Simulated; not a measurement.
# The cost of calculations on C16H10S4

C16H10S4 (SMILES c1csc(-c2ccc(-c3ccc(-c4cccs4)s3)s2)c1) has 30 atoms, and is taken here as neutral and with spin multiplicity 1. A run at the PBE0-D4/def2-TZVP level (704 basis functions) took 10 s, on one NVIDIA H100 GPU and 2 threads of an AMD EPYC 7R13 (Zen 3), building on an earlier run. Every run below took under a minute.

Neighbour distances: C–S 1.73 to 1.75 Å, C–C 1.38 to 1.45 Å, C–H 1.10 Å. Single points, run with an electronic-structure code. Settings: def2-TZVP (704 functions); no search from other starts; density fitting; started from an earlier run. Hardware for each run: one NVIDIA H100 GPU and 2 threads of an AMD EPYC 7R13 (Zen 3).

| Method | Energy (hartree) | HOMO–LUMO gap (eV) | Dipole (D) | Wall time | Notes |
| --- | --- | --- | --- | --- | --- |
| PBE-D4 | −2207.35289 | 1.82 | 0.83 | 9.0 s | also forces |
| r²SCAN-D4 | −2208.31468 | 1.96 | – | 8.0 s |  |
| PBE0-D4 | −2207.50430 | 3.15 | 0.95 | 10 s | also forces |

No ratio to PBE-D4 is drawn for r²SCAN-D4 or PBE0-D4, because of different settings or a start from an earlier run.

The PBE0-D4 run was launched with `dft run in.yaml --threads 2 --pin off --events-out ev --progress --plain --max-ram 32768MiB --backend cuda --devices 0, --max-vram 18GiB`.

Times are wall-clock times, each measured once on a shared host, where other jobs can slow it. Other jobs may have used the GPU too. The program was a development build of December 2026, and later builds may differ in speed. The results hold for the settings shown, and need not be converged.
